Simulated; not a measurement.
# HgO: results and run times by method

The system is a slab of composition HgO. A run at the HSE06 level (2 atoms, 6×6×1 k mesh) took 25 s, on one NVIDIA H100 GPU and 2 threads of an AMD EPYC 7R13 (Zen 3). Every run below took under a minute.

Cell: 2 atoms, edges of 3.712, 3.712 and 24.600 Å, angles of 90°, 90° and 120°. Single points with forces, stress and bands on a path, computed with an electronic-structure code. Settings: no spin polarisation.

| Method | Basis | k mesh | Gap (eV) | Wall time | Hardware | Notes |
| --- | --- | --- | --- | --- | --- | --- |
| PBE | PAW, 420 eV | 12×12×1 | none | 5.4 s | 2 threads, AMD EPYC 7R13 (Zen 3) | also fields on a grid |
| r²SCAN | PAW, 500 eV | 12×12×1 | none | 8.7 s | 2 threads, AMD EPYC 7R13 (Zen 3) |  |
| HSE06 | PAW, 420 eV | 6×6×1 | 0.18 | 25 s | 1 × NVIDIA H100 + 2 threads, AMD EPYC 7R13 (Zen 3) |  |
| PBE0 | PAW, 420 eV | 6×6×1 | 0.83 | 40 s | 1 × NVIDIA H100 + 2 threads, AMD EPYC 7R13 (Zen 3) | also fields on a grid |

No ratio to PBE is drawn for r²SCAN, HSE06 or PBE0, since the runs differ in hardware or settings.

Another structure of this composition, at the start: 2 atoms, edges of 3.752, 3.752 and 24.600 Å, angles of 90°, 90° and 120°. Relaxations of the atoms and part of the cell, run with an electronic-structure code. Settings: a 12×12×1 k mesh; no spin polarisation. Hardware for each run: one NVIDIA H100 GPU and 2 threads of an AMD EPYC 7R13 (Zen 3).

| Method | Basis | Gap (eV) | Wall time |
| --- | --- | --- | --- |
| PBEsol | PAW, 420 eV | none | 16 s |
| r²SCAN | PAW, 500 eV | none | 7.2 s |

No cost ratio is given, since the runs differ in settings.

Starting cell: 2 atoms, edges of 3.712, 3.712 and 24.600 Å, angles of 90°, 90° and 120°. Relaxation of the atoms and part of the cell, computed with an electronic-structure code. Settings: plane waves to 420 eV with PAW; a 6×6×1 k mesh; no spin polarisation. HSE06 took 49 s on one NVIDIA H100 GPU and 2 threads of an AMD EPYC 7R13 (Zen 3). Result: gap 0.18 eV.

The r²SCAN (single point) run was launched with `dft run input.yaml --threads 2 --pin off --max-ram 20275MiB --backend cpu --events-out ev --progress --plain --runs-dir out`.

Times are wall-clock times, each measured once on a host shared with other jobs, which makes it rough. Other jobs may have used the GPU too. The times of the program are those of a development build of December 2026. Gaps lie between the cell's highest filled and lowest empty level on the k mesh. The results hold for the settings shown, and need not be converged.
